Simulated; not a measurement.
# Timings for CH2AlISi: HF and r²SCAN

CH2AlISi (SMILES [SiH]#[C][AlH][I]) has 6 atoms, and is taken here as neutral and with spin multiplicity 1. A run at the r²SCAN-D4/def2-SVP level (86 basis functions) needed 2.8 s, on 1 thread of an Arm Neoverse V1. Every run below took under ten seconds.

Neighbour distances include: Al–I 2.55 Å, Si–C 1.72 Å, Al–C 1.93 Å, Si–H 1.46 Å. Single points, run with an electronic-structure code. Each one ran with 1 thread of an Arm Neoverse V1.

| Method | Basis | Energy (hartree) | Wall time | Notes |
| --- | --- | --- | --- | --- |
| r²SCAN-D4 | def2-SVP (86 functions) | −868.68857 | 2.8 s | no search from other starts; core potential |
| HF | STO-3G (52 functions) | −7413.71381 | 0.70 s |  |

No cost ratio is given, since the runs differ in settings.

The r²SCAN-D4/def2-SVP run was launched with `dft run input.yaml --threads 1 --pin off --max-ram 2610MiB --events-out events.jsonl --progress --plain --runs-dir runs`.

Times are wall-clock times, each measured once on a shared host, where other jobs can slow it. The program was a development build of December 2026, and later builds may differ in speed. Unless noted, its times include a search for a lower state from other starts. Results belong to these settings; their convergence is not shown here.
